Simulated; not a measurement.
How long does HSE06 take for Ba8Hf7NiO24?

The system is a supercell of composition Ba8Hf7NiO24 with a charge of +1 per cell. A run at the HSE06 level (40 atoms, 1×1×1 shifted k mesh) took 32 s, on one NVIDIA GB200 GPU and 8 threads of an Arm Neoverse V2. Every run below took under a minute.

Cell: 40 atoms, edges of 8.315 Å, angles of 90°, 14.37 Å³ per atom. Single point with forces, populations and analysis of states, run with an electronic-structure code. Settings: plane waves to 420 eV with PAW; a 1×1×1 shifted k mesh; spin-polarised; symmetry off. HSE06 took 32 s on one NVIDIA GB200 GPU and 8 threads of an Arm Neoverse V2. Result: gap 0.50 eV, largest force 0.105 eV/Å, net moment 1.00 μB.

At one k point in this cell, the results of HSE06 may be off.

Starting cell: 40 atoms, edges of 8.315 Å, angles of 90°, 14.37 Å³ per atom. Its atoms' positions may differ from those above. Relaxation of the atoms, run with an electronic-structure code. Further output: populations. Settings: plane waves to 420 eV with PAW; a 1×1×1 shifted k mesh; spin-polarised; symmetry off. PBEsol took 8.5 s on one NVIDIA GB200 GPU and 8 threads of an Arm Neoverse V2. Result: gap 0.06 eV, net moment 1.00 μB.

The HSE06 run was launched with:
    dft run in.yaml --threads 8 --pin off --max-ram 118750MiB --runs-dir r --events-out ev --progress --plain --backend cuda --devices 0, --max-vram 170GiB

Times are wall-clock times, each measured once on a shared host, where other jobs can slow it. Other jobs may have used the GPU too. The program was a development build of December 2026, and later builds may differ in speed. With spin, its times can include a search for a lower state. Gaps lie between the cell's highest filled and lowest empty level on the k mesh. The 1×1×1 mesh is coarse, and a denser one would cost more. Results belong to these settings; their convergence is not shown here.
